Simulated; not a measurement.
# How long does HSE06 take for Hf7CO16?

The system is a supercell of composition Hf7CO16 with a charge of −1 per cell. A run at the HSE06 level (24 atoms, 1×1×1 shifted k mesh) took 39 s, on one NVIDIA H100 GPU and 2 threads of an AMD EPYC 7R13 (Zen 3), building on an earlier run.

Cell: 24 atoms, edges of 7.192, 7.352 and 7.330 Å, angles of 58.7°, 60.8° and 60.5°, 11.41 Å³ per atom. Single points with forces, run with an electronic-structure code. Settings: a 1×1×1 shifted k mesh; spin-polarised; total moment held. Hardware for each run: one NVIDIA H100 GPU and 2 threads of an AMD EPYC 7R13 (Zen 3).

| Method | Basis | Gap (eV) | Largest force (eV/Å) | Net moment (μB) | Wall time | Notes |
| --- | --- | --- | --- | --- | --- | --- |
| PBE | PAW (an earlier set), 550 eV | 1.35 | 0.026 | 1.00 | 3.7 s |  |
| r²SCAN | PAW (an earlier set), 500 eV | 1.93 | 0.209 | 1.00 | 4.5 s |  |
| HSE06 | PAW (an earlier set), 420 eV | 2.93 | 0.498 | 1.00 | 39 s | started from an earlier run; also populations, field gradients and analysis of states |

No ratio to PBE is drawn for r²SCAN or HSE06, since the runs differ in settings.

Each time is the wall time of a single run on a shared host, where other jobs can slow it. Other jobs may have used the GPU too. The program was a development build of December 2026, and later builds may differ in speed. With spin, its times can include a search for a lower state. Gaps lie between the cell's highest filled and lowest empty level on the k mesh. The 1×1×1 mesh is coarse, and a denser one would cost more. Results belong to these settings; their convergence is not shown here.
